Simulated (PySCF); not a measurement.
# CH3BiO at 4 levels of theory: results, times and hardware

CH3BiO has 6 atoms, and is taken here with a charge of +2 and with spin multiplicity 1. A run at the CAM-B3LYP level (69 basis functions) finished in 1.7 s in PySCF, on 2 threads of an AMD EPYC 9B45 (Zen 5), building on an earlier run. Every run below took under ten seconds.

Neighbour distances: Bi–O 1.95 Å, C–O 1.43 Å, C–H 1.11 Å. Single points with forces, run with PySCF 2.14.0. Settings: Bi def2-SVP with ECP60, O def2-SVP, C def2-SVP, H def2-SVP (69 functions); density fitting; started from an earlier run. Each run used 2 threads of an AMD EPYC 9B45 (Zen 5).

| Method | Energy (hartree) | HOMO–LUMO gap (eV) | Wall time |
| --- | --- | --- | --- |
| BLYP | −328.82772 | 2.39 | 1.6 s |
| BP86 | −329.02812 | 2.42 | 1.6 s |
| CAM-B3LYP | −328.77711 | 6.25 | 1.7 s |
| TPSSh | −328.81359 | 3.20 | 1.9 s |

No ratio to BLYP is drawn for CAM-B3LYP or TPSSh, because of a start from an earlier run.

The CAM-B3LYP run was launched with `OMP_NUM_THREADS=2 python run.py`.

Each time is the wall time of a single run on a host shared with other jobs, which makes it rough. The results hold for the settings shown, and need not be converged.
